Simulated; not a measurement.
# CH6FGeNO at 8 levels of theory: results, times and hardware

CH6FGeNO (SMILES N[C](O)(F)[GeH3]) has 11 atoms, and is taken here as neutral and with spin multiplicity 1. A run at the CCSD(T)/def2-TZVPP level (256 basis functions) took 5.6 min, on 4 threads of an Arm Neoverse V1.

Neighbour distances include: Ge–C 2.00 Å, C–F 1.39 Å, C–O 1.38 Å, C–N 1.42 Å. Single points, run with an electronic-structure code. Each run used 4 threads of an Arm Neoverse V1.

| Method | Basis | Energy (hartree) | Correlation energy (hartree) | HOMO–LUMO gap (eV) | Dipole (D) | Wall time | Notes |
| --- | --- | --- | --- | --- | --- | --- | --- |
| PBE-D4 | def2-TZVPP (256 functions) | −2348.04224 | – | 5.91 | 2.30 | 2.9 s | also forces |
| r²SCAN-D4 | def2-TZVPP (256 functions) | −2348.50554 | – | 6.88 | 2.34 | 5.5 s | also forces |
| B3LYP-D4 | def2-TZVPP (256 functions) | −2348.70602 | – | 7.66 | 2.31 | 5.5 s | also forces |
| PBE0-D4 | def2-TZVPP (256 functions) | −2348.10223 | – | 8.26 | – | 3.5 s |  |
| ωB97X-V | def2-TZVPP (256 functions) | −2348.36813 | – | 12.58 | – | 9.5 s |  |
| B2PLYP | def2-TZVPP (256 functions) | −2348.09182 | – | – | – | 6.5 s | 13 frozen orbitals |
| MP2 | def2-QZVPP (497 functions) | −2347.10191 | −1.46825 | – | – | 30 s | 13 frozen orbitals |
| CCSD(T) | def2-TZVPP (256 functions) | −2346.77992 | −1.20052 | – | – | 5.6 min | 13 frozen orbitals |

On like hardware and at like settings, r²SCAN-D4/def2-TZVPP took about 1.9 times as long as PBE-D4/def2-TZVPP, and B3LYP-D4/def2-TZVPP about 1.9 times. No ratio to PBE-D4/def2-TZVPP is drawn for the other higher levels, since the runs differ in settings.

The CCSD(T)/def2-TZVPP run was launched with `dft run in.yaml --threads 4 --pin off --events-out ev --progress --plain --max-ram 10444MiB`.

Each time is the wall time of a single run on a shared host, where other jobs can slow it. The program was a development build of December 2026, and later builds may differ in speed. Unless noted, its times include a search for a lower state from other starts. The results hold for the settings shown, and need not be converged.
